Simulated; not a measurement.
# What r²SCAN and CCSD(T) cost for C4H6N2SSi

C4H6N2SSi (SMILES C=Nc1ncsc1[SiH3]) has 14 atoms, and is taken here as neutral and with spin multiplicity 1. A run at the CCSD(T)/def2-SVP level (150 basis functions) finished in 38 s, on 4 threads of an Arm Neoverse V1. Every run below took under a minute.

Neighbour distances include: C–S 1.73 to 1.76 Å, Si–C 1.88 Å, C–N 1.28 to 1.39 Å, C–C 1.40 Å. Single points, computed with an electronic-structure code. Each one ran with 4 threads of an Arm Neoverse V1.

| Method | Basis | Energy (hartree) | Correlation energy (hartree) | HOMO–LUMO gap (eV) | Dipole (D) | Wall time | Notes |
| --- | --- | --- | --- | --- | --- | --- | --- |
| PBE0 | def2-SVPD (219 functions) | −952.23195 | – | 5.29 | 1.10 | 8.1 s | also forces |
| MP2 | def2-TZVPP (354 functions) | −951.73170 | −1.32645 | – | – | 14 s | 16 frozen orbitals |
| CCSD(T) | def2-SVP (150 functions) | −951.04460 | −1.17897 | – | – | 38 s | 16 frozen orbitals |

No ratio to PBE0/def2-SVPD is drawn for MP2/def2-TZVPP or CCSD(T)/def2-SVP, since the runs differ in settings.

Another geometry was used too. Neighbour distances include: C–S 1.72 to 1.74 Å, Si–C 1.88 Å, C–N 1.26 to 1.37 Å, C–C 1.38 Å. Single point, run with an electronic-structure code. Settings: def2-SVP (150 functions); no search from other starts. r²SCAN-D4 took 2.5 s on 4 threads of an Arm Neoverse V1. Result: energy −952.58048 hartree.

The CCSD(T)/def2-SVP run was launched with `dft run input.yaml --threads 4 --pin off --max-ram 7830MiB --events-out events.jsonl --progress --plain --runs-dir runs`.

Each time is the wall time of a single run on a shared host, where other jobs can slow it. The program was a development build of December 2026, and later builds may differ in speed. Unless noted, its times include a search for a lower state from other starts. Results belong to these settings; their convergence is not shown here.
